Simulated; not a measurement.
# The cost of calculations on P10

The system is a slab of composition P10. A relaxation of the atoms at the r²SCAN level (10 atoms, 11×7×1 k mesh) needed 18 min, on 1 thread of an Arm Neoverse V2.

Starting cell: 10 atoms, edges of 3.300, 5.752 and 25.582 Å, angles of 90°, 90° and 106.7°. Relaxation of the atoms, run with an electronic-structure code. Further output: fields on a grid. Settings: plane waves to 500 eV with PAW; an 11×7×1 k mesh; no spin polarisation. r²SCAN took 18 min on 1 thread of an Arm Neoverse V2. Result: no gap.

Another structure of this composition, at the start: 10 atoms, edges of 3.310, 5.880 and 25.608 Å, angles of 90°, 90° and 106.3°. Relaxation of the atoms, computed with an electronic-structure code. Settings: plane waves to 420 eV with PAW; an 11×6×1 k mesh; no spin polarisation. PBE took 25 min on 1 thread of an Intel Xeon at 2.5 GHz (Skylake/Cascade Lake). Result: no gap.

The r²SCAN run was launched with `dft run input.yaml --threads 1 --pin off --max-ram 2560MiB --backend cpu --events-out ev --progress --plain --runs-dir out`.

Each time is the wall time of a single run on a shared host, where other jobs can slow it. The times of the program are those of a development build of December 2026. The results hold for the settings shown, and need not be converged.
